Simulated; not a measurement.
# MgSiP2 at 4 levels of theory: results, times and hardware

The system is a crystal of composition MgSiP2. A run at the HSE06 level (8 atoms, 4×4×4 k mesh) took 80 s, on one NVIDIA H100 GPU and 2 threads of an AMD EPYC 7R13 (Zen 3). Every run below took under ten minutes.

Cell: 8 atoms, space group R3m, edges of 13.285 Å, angles of 16.8°, 21.40 Å³ per atom. Single points with forces and stress, run with an electronic-structure code. Settings: no spin polarisation.
- PBE (plane waves to 420 eV with PAW; 8×8×8 mesh; also bands on a path and fields on a grid): 23 s on 2 threads of an AMD EPYC 7R13 (Zen 3); no gap, pressure 1.3 GPa, largest force 0.240 eV/Å
- r²SCAN (plane waves to 500 eV with PAW; 6×6×6 mesh): 21 s on 2 threads of an Arm Neoverse V1; no gap, pressure −0.4 GPa, largest force 0.012 eV/Å
- HSE06 (plane waves to 420 eV with PAW; 4×4×4 mesh; also bands on a path): 80 s on one NVIDIA H100 GPU and 2 threads of an AMD EPYC 7R13 (Zen 3); no gap, pressure 0.0 GPa, largest force 0.143 eV/Å

No ratio to PBE is drawn for r²SCAN or HSE06, since the runs differ in hardware and settings.

Starting cell: 4 atoms, space group R3m, edges of 6.978 Å, angles of 32.5°, 21.76 Å³ per atom. Relaxations of cell and atoms, computed with an electronic-structure code. Settings: an 8×8×8 k mesh; no spin polarisation. Hardware for each run: 2 threads of an Arm Neoverse V1.
- PBEsol (plane waves to 420 eV with PAW): 25 s; relaxed volume 21.17 Å³/atom, no gap
- r²SCAN (plane waves to 500 eV with PAW): 48 s; relaxed volume 21.32 Å³/atom, gap 0.12 eV

No ratio is drawn from the two times, since the runs differ in settings.

Starting cell: 4 atoms, space group R3m, edges of 6.946 Å, angles of 32.3°, 21.32 Å³ per atom. Relaxation of cell and atoms, computed with an electronic-structure code. Settings: plane waves to 420 eV with PAW; a 6×6×6 k mesh; no spin polarisation. HSE06 took 5.6 min on 2 threads of an Arm Neoverse V1. Result: relaxed volume 21.23 Å³/atom, gap 0.46 eV.

The HSE06 (relaxation) run was launched with `dft run input.yaml --threads 2 --pin off --max-ram 2211MiB --backend cpu --events-out ev --progress --plain --runs-dir out`.

Times are wall-clock times, each measured once on a shared host, where other jobs can slow it. Other jobs may have used the GPU too. The times of the program are those of a development build of December 2026. Gaps are read on the k mesh, which can miss the band edges. The 4×4×4 mesh is coarse, and a denser one would cost more. Results belong to these settings; their convergence is not shown here.
